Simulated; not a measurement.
# The cost of calculations on YSi11N15

The system is a supercell of composition YSi11N15 with a charge of +1 per cell. A run at the r²SCANh level (27 atoms, 1×1×1 shifted k mesh) needed 14 s, on 8 threads of an AMD EPYC 9R45 (Zen 5). Every run below took under a minute.

Cell: 27 atoms, edges of 7.663, 7.663 and 5.852 Å, angles of 90°, 90° and 120°, 11.02 Å³ per atom. Single points with forces, computed with an electronic-structure code. Settings: a 1×1×1 shifted k mesh; spin-polarised; total moment held. Each one ran with 8 threads of an AMD EPYC 9R45 (Zen 5).
- PBE (plane waves to 420 eV with PAW (an earlier set)): 1.5 s; gap 0.22 eV, largest force 14.144 eV/Å, net moment 1.00 μB
- r²SCANh (plane waves to 500 eV with PAW (an earlier set)): 14 s; gap 0.93 eV, largest force 14.538 eV/Å, net moment 1.00 μB

No ratio is drawn from the two times, since the runs differ in settings. At one k point in this cell, the results of r²SCANh may be off. The forces show that the atoms are well away from equilibrium.

The r²SCANh run was launched with `dft run input.yaml --threads 8 --pin off --max-ram 18841MiB --backend cpu --events-out ev --progress --plain --runs-dir out`.

Times are wall-clock times, each measured once on a host shared with other jobs, which makes it rough. The times of the program are those of a development build of December 2026. With spin, its times can include a search for a lower state. Gaps lie between the cell's highest filled and lowest empty level on the k mesh. The 1×1×1 mesh is coarse, and a denser one would cost more. Results belong to these settings; their convergence is not shown here.
